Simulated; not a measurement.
Timings for C4H5BrN2S: r²SCAN, CCSD(T) and more

C4H5BrN2S (SMILES CCc1nc(Br)ns1) has 13 atoms, and is taken here as neutral and with spin multiplicity 1. A run at the CCSD(T)/def2-SVP level (159 basis functions) took 61 s, on 4 threads of an Arm Neoverse V1. Every run below took under five minutes.

Neighbour distances include: C–Br 1.87 Å, N–S 1.66 Å, C–S 1.74 Å, C–N 1.30 to 1.36 Å. Single points, run with an electronic-structure code. Each run used 4 threads of an Arm Neoverse V1.

Method   Basis                       Energy (hartree)  Correlation energy (hartree)  Wall time  Notes
MP2      def2-TZVPP (346 functions)  −3234.82338       −1.50223                      13 s       20 frozen orbitals
CCSD(T)  def2-SVP (159 functions)    −3233.87357       −1.31489                      61 s       20 frozen orbitals

No ratio is drawn from the two times, since the runs differ in settings.

Another geometry was used too. Neighbour distances include: C–Br 1.86 Å, N–S 1.63 Å, C–S 1.75 Å, C–N 1.29 to 1.34 Å. Single point, computed with an electronic-structure code. Settings: def2-SVP (159 functions); no search from other starts. r²SCAN-D4 took 2.5 s on 4 threads of an Arm Neoverse V1. Result: energy −3236.46561 hartree.

The CCSD(T)/def2-SVP run was launched with:
    dft run input.yaml --threads 4 --pin off --max-ram 7830MiB --events-out events.jsonl --progress --plain --runs-dir runs

Each time is the wall time of a single run on a host shared with other jobs, which makes it rough. The times of the program are those of a development build of December 2026. Unless noted, its times include a search for a lower state from other starts. Results belong to these settings; their convergence is not shown here.
